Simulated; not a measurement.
# C6H8O: results and run times by method

C6H8O (SMILES C#CCC(C)C=O) has 15 atoms, and is taken here as neutral and with spin multiplicity 1. A run at the CCSD(T)/def2-SVP level (138 basis functions) finished in 53 s, on 2 threads of an Arm Neoverse V1.

Neighbour distances: C–O 1.21 Å, C–C 1.22 to 1.55 Å, C–H 1.08 to 1.13 Å. Single points, run with an electronic-structure code. Each run used 2 threads of an Arm Neoverse V1.

| Method | Basis | Energy (hartree) | Correlation energy (hartree) | Wall time | Notes |
| --- | --- | --- | --- | --- | --- |
| MP2 | def2-TZVPP (329 functions) | −307.97414 | −1.20640 | 18 s | 7 frozen orbitals |
| CCSD(T) | def2-SVP (138 functions) | −307.50538 | −1.08316 | 53 s | 7 frozen orbitals |

No cost ratio is given, since the runs differ in settings.

Another geometry was used too. Neighbour distances: C–O 1.20 Å, C–C 1.20 to 1.54 Å, C–H 1.05 to 1.11 Å. Single point, run with an electronic-structure code. Settings: def2-SVP (138 functions); no search from other starts. r²SCAN-D4 took 3.3 s on 2 threads of an Arm Neoverse V1. Result: energy −308.17947 hartree, HOMO–LUMO gap 4.33 eV.

The CCSD(T)/def2-SVP run was launched with `dft run input.yaml --threads 2 --pin off --max-ram 5220MiB --events-out events.jsonl --progress --plain --runs-dir runs`.

Times are wall-clock times, each measured once on a shared host, where other jobs can slow it. The times of the program are those of a development build of December 2026. Unless noted, its times include a search for a lower state from other starts. The results hold for the settings shown, and need not be converged.
